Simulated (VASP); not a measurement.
Timings for Ba: PBEsol and r²SCAN

The system is a crystal of composition Ba. A relaxation of cell and atoms at the r²SCAN level (2 atoms, 4×4×7 k mesh) took 26 min in VASP, with 1 MPI rank on a virtual AMD Turin.

Starting cell: 2 atoms, space group P6/mmm, edges of 6.996, 6.996 and 3.909 Å, angles of 90°, 90° and 120°, 82.85 Å³ per atom. Relaxations of cell and atoms, computed with VASP 6.6.1. Settings: plane waves to 600 eV with PAW (Ba_sv); a 4×4×7 k mesh; no spin polarisation. Each run used 1 MPI rank on a virtual AMD Turin.

Method  Relaxed volume (Å³/atom)  Gap (eV)  Wall time
PBEsol  76.98                     none      2.5 min
r²SCAN  84.78                     none      26 min

No ratio is drawn from the two times, because of possibly different numbers of steps. The cell relaxes to 84.78 Å³ per atom with r²SCAN, against 76.98 with PBEsol. The time of r²SCAN includes a first step with PBE, which took 44 s. A busy host probably lengthened the runs of PBEsol and r²SCAN.

Each step of the r²SCAN run was launched with:
    mpirun -np 1 vasp_std > vasp.out

Times are wall-clock times, each measured once on a host shared with other jobs, which makes it rough. Results belong to these settings; their convergence is not shown here.
